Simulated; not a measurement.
# How long does CCSD(T) take for C2H8Si2?

C2H8Si2 (SMILES C=C([SiH3])[SiH3]) has 12 atoms, and is taken here as neutral and with spin multiplicity 1. A run at the CCSD(T)/def2-TZVPP level (258 basis functions) needed 89 s, on 4 threads of an Arm Neoverse V2. Every run below took under five minutes.

Neighbour distances: Si–C 1.87 Å, C–C 1.34 Å, Si–H 1.49 Å, C–H 1.09 Å. Single points, computed with an electronic-structure code. Each one ran with 4 threads of an Arm Neoverse V2.

| Method | Basis | Energy (hartree) | Correlation energy (hartree) | HOMO–LUMO gap (eV) | Dipole (D) | Wall time | Notes |
| --- | --- | --- | --- | --- | --- | --- | --- |
| PBE-D4 | def2-TZVPP (258 functions) | −659.60596 | – | 5.12 | 0.81 | 2.4 s | also forces |
| r²SCAN-D4 | def2-TZVPP (258 functions) | −659.91650 | – | 5.53 | 0.85 | 4.3 s | also forces |
| B3LYP-D4 | def2-TZVPP (258 functions) | −660.09191 | – | 6.80 | 0.84 | 4.3 s | also forces |
| PBE0-D4 | def2-TZVPP (258 functions) | −659.67936 | – | 7.22 | – | 2.7 s |  |
| ωB97X-V | def2-TZVPP (258 functions) | −659.90841 | – | 11.77 | – | 7.0 s |  |
| B2PLYP | def2-TZVPP (258 functions) | −659.70111 | – | – | – | 4.7 s | 12 frozen orbitals |
| MP2 | def2-QZVPP (494 functions) | −658.92499 | −0.61971 | – | – | 21 s | 12 frozen orbitals |
| CCSD(T) | def2-TZVPP (258 functions) | −658.95017 | −0.66663 | – | – | 89 s | 12 frozen orbitals |

On like hardware and at like settings, r²SCAN-D4/def2-TZVPP took about 1.8 times as long as PBE-D4/def2-TZVPP, and B3LYP-D4/def2-TZVPP about 1.8 times. No ratio to PBE-D4/def2-TZVPP is drawn for the other higher levels, since the runs differ in settings.

The CCSD(T)/def2-TZVPP run was launched with `dft run in.yaml --threads 4 --pin off --events-out ev --progress --plain --max-ram 10444MiB`.

Each time is the wall time of a single run on a shared host, where other jobs can slow it. The program was a development build of December 2026, and later builds may differ in speed. Unless noted, its times include a search for a lower state from other starts. The results hold for the settings shown, and need not be converged.
